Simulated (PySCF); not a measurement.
# Timings for C5H14BNO2: r²SCAN and ωB97X

C5H14BNO2 (SMILES C=C(OC)[BH-]([NH3+])OCC) has 23 atoms, and is taken here as neutral and with spin multiplicity 1. A run at the ωB97X-D3(BJ)/ma-def2-SVP level (232 basis functions) took 39 s in PySCF, on 1 thread of an Arm Neoverse N1. Every run below took under five minutes.

Neighbour distances include: C–O 1.38 to 1.40 Å, B–O 1.42 Å, C–C 1.34 to 1.52 Å, B–N 1.67 Å. Single points, computed with PySCF 2.14.0 (with in-house routines). Settings: ma-def2-SVP (232 functions); density fitting. Hardware for each run: 1 thread of an Arm Neoverse N1.

| Method | Energy (hartree) | HOMO–LUMO gap (eV) | Dipole (D) | Wall time |
| --- | --- | --- | --- | --- |
| r²SCAN-D3(BJ) | −428.48652 | 4.85 | 4.30 | 95 s |
| ωB97X-D3(BJ) | −428.92044 | 9.51 | 4.29 | 39 s |

No cost ratio is given, since the runs differ in settings.

Each time is the wall time of a single run on a host shared with other jobs, which makes it rough. Results belong to these settings; their convergence is not shown here.
